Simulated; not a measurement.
Timings for CH2BGaN: r²SCAN, CCSD(T) and more

CH2BGaN (SMILES [CH2][B][N][Ga]) has 6 atoms, and is taken here as neutral and with spin multiplicity 2. A run at the CCSD(T)/def2-SVP level (84 basis functions) needed 14 s, on 2 threads of an Intel Xeon at 2.7 GHz.

Neighbour distances: Ga–N 1.91 Å, B–N 1.29 Å, B–C 1.49 Å, C–H 1.10 Å. Single points, run with an electronic-structure code. Settings: unrestricted. Hardware for each run: 2 threads of an Intel Xeon at 2.7 GHz.

Method   Basis                       Energy (hartree)  Correlation energy (hartree)  Dipole (D)  Wall time  Notes
PBE0     def2-TZVPD (183 functions)  −2043.39561       –                             1.16        6.9 s      also forces
MP2      def2-TZVPP (169 functions)  −2042.09484       −0.62269                      –           8.1 s      12 frozen orbitals
CCSD(T)  def2-SVP (84 functions)     −2041.66836       −0.57868                      –           14 s       12 frozen orbitals

No ratio to PBE0/def2-TZVPD is drawn for MP2/def2-TZVPP or CCSD(T)/def2-SVP, since the runs differ in settings.

Another geometry was used too. Neighbour distances: Ga–N 1.89 Å, B–N 1.29 Å, B–C 1.47 Å, C–H 1.08 Å. Single point, computed with an electronic-structure code. Settings: def2-SVP (84 functions); unrestricted; no search from other starts. r²SCAN-D4 took 2.7 s on 2 threads of an Intel Xeon at 2.7 GHz. Result: energy −2043.34242 hartree.

The CCSD(T)/def2-SVP run was launched with:
    dft run input.yaml --threads 2 --pin off --max-ram 4350MiB --events-out events.jsonl --progress --plain --runs-dir runs

Times are wall-clock times, each measured once on a host shared with other jobs, which makes it rough. The program was a development build of December 2026, and later builds may differ in speed. Unless noted, its times include a search for a lower state from other starts. The results hold for the settings shown, and need not be converged.
